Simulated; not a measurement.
Ga64O95: results and run times by method

The system is a supercell of composition Ga64O95. A run at the HSE06 level (159 atoms, 1×1×1 shifted k mesh) took 1.9 min, on one NVIDIA GB200 GPU and 8 threads of an Arm Neoverse V2. Every run below took under five minutes.

Cell: 159 atoms, edges of 12.277, 12.189 and 11.621 Å, angles of 90°, 103.7° and 90°, 10.63 Å³ per atom. Single points with forces, populations and analysis of states, computed with an electronic-structure code. Settings: a 1×1×1 shifted k mesh; no spin polarisation; symmetry off.

Method  Basis        Gap (eV)  Largest force (eV/Å)  Wall time  Hardware
LDA     PAW, 420 eV  2.41      0.236                 12 s       1 × NVIDIA H100 + 4 threads, AMD EPYC 7R13 (Zen 3)
PBE     PAW, 420 eV  2.50      0.198                 18 s       1 × NVIDIA H100 + 4 threads, AMD EPYC 7R13 (Zen 3)
r²SCAN  PAW, 500 eV  2.99      0.134                 24 s       1 × NVIDIA H100 + 4 threads, AMD EPYC 7R13 (Zen 3)
HSE06   PAW, 420 eV  3.73      0.221                 1.9 min    1 × NVIDIA GB200 + 8 threads, Arm Neoverse V2
PBE0    PAW, 420 eV  4.45      0.228                 4.2 min    1 × NVIDIA H100 + 4 threads, AMD EPYC 7R13 (Zen 3)

No ratio to PBE is drawn for r²SCAN, HSE06 or PBE0, because of different hardware or settings or a GPU on a shared host. The gap is 1.23 eV wider with HSE06 than with PBE.

The HSE06 run was launched with:
    dft run in.yaml --threads 8 --pin off --max-ram 118750MiB --runs-dir r --events-out ev --progress --plain --backend cuda --devices 0, --max-vram 170GiB

Each time is the wall time of a single run on a host shared with other jobs, which makes it rough. Other jobs may have used the GPU too. The program was a development build of December 2026, and later builds may differ in speed. Gaps lie between the cell's highest filled and lowest empty level on the k mesh. The results hold for the settings shown, and need not be converged.
